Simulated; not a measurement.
# The cost of calculations on CHNa

CHNa has 3 atoms, and is taken here as neutral and with spin multiplicity 1. A run at the CCSD(T)/def2-QZVPP level (145 basis functions) took 12 s, on 1 thread of an Arm Neoverse V2. Every run below took under five minutes.

Neighbour distances: Na–C 2.36 Å, C–H 1.12 Å. The geometry need not be a minimum. Single points, computed with an electronic-structure code.

| Method | Basis | Energy (hartree) | Correlation energy (hartree) | Wall time | Hardware | Notes |
| --- | --- | --- | --- | --- | --- | --- |
| LDA | cc-pVDZ (37 functions) | −199.57908 | – | 3.3 s | 1 thread, Arm Neoverse V2 | unrestricted |
| PBE | cc-pVDZ (37 functions) | −200.64882 | – | 9.0 s | 1 thread, Arm Neoverse V2 | unrestricted |
| B97M-V | cc-pVDZ (37 functions) | −200.78362 | – | 48 s | 1 thread, Arm Neoverse V2 | unrestricted |
| r²SCAN | cc-pVDZ (37 functions) | −200.77075 | – | 20 s | 1 thread, Arm Neoverse V2 | unrestricted |
| HF | cc-pVDZ (37 functions) | −200.15424 | – | 0.45 s | 1 thread, Arm Neoverse V2 | unrestricted |
| B3LYP | cc-pVDZ (37 functions) | −200.83828 | – | 6.5 s | 1 thread, Arm Neoverse V2 | unrestricted |
| PBE0 | cc-pVDZ (37 functions) | −200.66798 | – | 3.6 s | 1 thread, Arm Neoverse V2 | unrestricted |
| ωB97M-V | cc-pVDZ (37 functions) | −200.77763 | – | 18 s | 1 thread, Arm Neoverse V2 | unrestricted |
| B2PLYP | cc-pVDZ (37 functions) | −200.65627 | – | 7.5 s | 1 thread, Arm Neoverse V2 | 6 frozen orbitals; unrestricted |
| MP2 | cc-pVDZ (37 functions) | −200.25678 | −0.10253 | 0.96 s | 1 thread, Arm Neoverse V2 | 2 frozen orbitals; unrestricted |
| RPA@PBE | cc-pVDZ (37 functions) | −200.35557 | −0.21636 | 12 s | 1 thread, Arm Neoverse V2 | 6 frozen orbitals; unrestricted |
| SC-NEVPT2(2,2) | cc-pVDZ (37 functions) | −200.23720 | – | 0.51 s | 1 thread, Arm Neoverse V2 | frozen core |
| CCSD(T) | cc-pVDZ (37 functions) | −200.26541 | −0.15034 | 0.48 s | 1 thread, Arm Neoverse V2 | 6 frozen orbitals |
| CCSD(T) | def2-QZVPP (145 functions) | −200.32238 | −0.18586 | 12 s | 1 thread, Arm Neoverse V2 | 6 frozen orbitals |
| CCSDT | 6-31G (24 functions) | −200.18574 | −0.10402 | 19 s | 1 thread, Arm Neoverse N1 | 2 frozen orbitals; also forces |
| CCSDT(Q) | cc-pVDZ (37 functions) | −200.26762 | −0.15255 | 1.7 s | 1 thread, Arm Neoverse V2 | 6 frozen orbitals |
| CCSDTQ | cc-pVDZ (37 functions) | −200.26773 | −0.15265 | 36 s | 1 thread, Intel Xeon at 2.6 GHz | 6 frozen orbitals |
| full CI | cc-pVDZ (37 functions) | −200.26777 | – | 82 s | 1 thread, Arm Neoverse V2 | 6 frozen orbitals |

With matching settings and hardware, full CI/cc-pVDZ took about 47 times as long as CCSDT(Q)/cc-pVDZ. ⟨S²⟩ of the unrestricted determinant reaches 1.00, against 0.00 for a pure spin state. CCSDTQ/cc-pVDZ lies 2.32 millihartree below CCSD(T)/cc-pVDZ. The T1 diagnostic reaches 0.048, so coupled cluster is less dependable here than usual.

The CCSD(T)/def2-QZVPP run was launched with `dft run in.yaml --threads 1 --pin off --events-out ev --progress --plain --max-ram 2393MiB`.

Times are wall-clock times, each measured once on a host shared with other jobs, which makes it rough. The program was a development build of December 2026, and later builds may differ in speed. Unless noted, its times include a search for a lower state from other starts. The results hold for the settings shown, and need not be converged.
